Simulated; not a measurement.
# How long does HSE06 take for GaAlP2?

The system is an interface cell of composition GaAlP2. A run at the HSE06 level (4 atoms, 4×3×4 k mesh) took 94 s, on one NVIDIA H100 GPU and 2 threads of an AMD EPYC 7R13 (Zen 3). Every run below took under five minutes.

Cell: 4 atoms, edges of 3.846, 5.438 and 3.867 Å, angles of 90°. Single points with forces, populations and analysis of states, computed with an electronic-structure code. Settings: a 4×3×4 k mesh; no spin polarisation. Each one ran with one NVIDIA H100 GPU and 2 threads of an AMD EPYC 7R13 (Zen 3).

| Method | Basis | Gap (eV) | Largest force (eV/Å) | Wall time |
| --- | --- | --- | --- | --- |
| r²SCAN | PAW, 500 eV | 1.87 | 0.055 | 22 s |
| HSE06 | PAW, 420 eV | 2.25 | 0.094 | 94 s |

No cost ratio is given, since the runs differ in settings.

The HSE06 run was launched with `dft run in.yaml --threads 2 --pin off --max-ram 20900MiB --runs-dir r --events-out ev --progress --plain --backend cuda --devices 0, --max-vram 18GiB`.

Each time is the wall time of a single run on a host shared with other jobs, which makes it rough. Other jobs may have used the GPU too. The times of the program are those of a development build of December 2026. Gaps lie between the cell's highest filled and lowest empty level on the k mesh. Results belong to these settings; their convergence is not shown here.
